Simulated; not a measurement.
# What LDA and CCSD(T) cost for C6H14Sn

C6H14Sn (SMILES C[CH](C)[Sn][CH](C)C) has 21 atoms, and is taken here as neutral and with spin multiplicity 1. A run at the CCSD(T)/def2-TZVPP level (432 basis functions) needed 46 s, on one NVIDIA H100 GPU and 2 threads of an AMD EPYC 7R13 (Zen 3).

Neighbour distances: Sn–C 2.21 to 2.22 Å, C–C 1.52 to 1.53 Å, C–H 1.09 to 1.10 Å. Single points, run with an electronic-structure code. Settings: core potential. Each one ran with one NVIDIA H100 GPU and 2 threads of an AMD EPYC 7R13 (Zen 3).

| Method | Basis | Energy (hartree) | Correlation energy (hartree) | HOMO–LUMO gap (eV) | Dipole (D) | Wall time | Notes |
| --- | --- | --- | --- | --- | --- | --- | --- |
| LDA | def2-TZVPP (432 functions) | −448.82406 | – | 1.50 | – | 6.0 s |  |
| BLYP-D4 | def2-TZVPP (432 functions) | −451.26897 | – | 1.56 | – | 7.5 s |  |
| B97M-V | def2-TZVPP (432 functions) | −451.43490 | – | 1.77 | – | 7.5 s |  |
| r²SCAN-D4 | def2-TZVPP (432 functions) | −451.36038 | – | 1.92 | 0.64 | 8.5 s | also forces |
| CAM-B3LYP-D4 | def2-TZVPP (432 functions) | −451.28218 | – | 5.40 | – | 5.0 s |  |
| HSE06-D4 | def2-TZVPP (432 functions) | −451.13522 | – | 2.55 | – | 7.5 s |  |
| PBE0-D4 | def2-TZVPP (432 functions) | −451.15324 | – | 3.30 | – | 4.8 s |  |
| PBE-QIDH | def2-TZVPP (432 functions) | −450.91038 | – | – | – | 8.0 s | 10 frozen orbitals |
| MP2 | def2-QZVPP (844 functions) | −450.43553 | −1.66422 | – | – | 20 s | 10 frozen orbitals |
| RPA@PBE | def2-TZVPP (432 functions) | −450.92859 | −2.24444 | – | – | 8.0 s | 10 frozen orbitals |
| CCSD(T) | def2-TZVPP (432 functions) | −450.26113 | −1.50251 | – | – | 46 s | 10 frozen orbitals |

No ratio to LDA/def2-TZVPP is drawn for the higher levels, because of different settings or a GPU on a shared host.

The CCSD(T)/def2-TZVPP run was launched with `dft run in.yaml --threads 2 --pin off --events-out ev --progress --plain --max-ram 32768MiB --backend cuda --devices 0, --max-vram 18GiB`.

Times are wall-clock times, each measured once on a shared host, where other jobs can slow it. Other jobs may have used the GPU too. The times of the program are those of a development build of December 2026. Unless noted, its times include a search for a lower state from other starts. The results hold for the settings shown, and need not be converged.
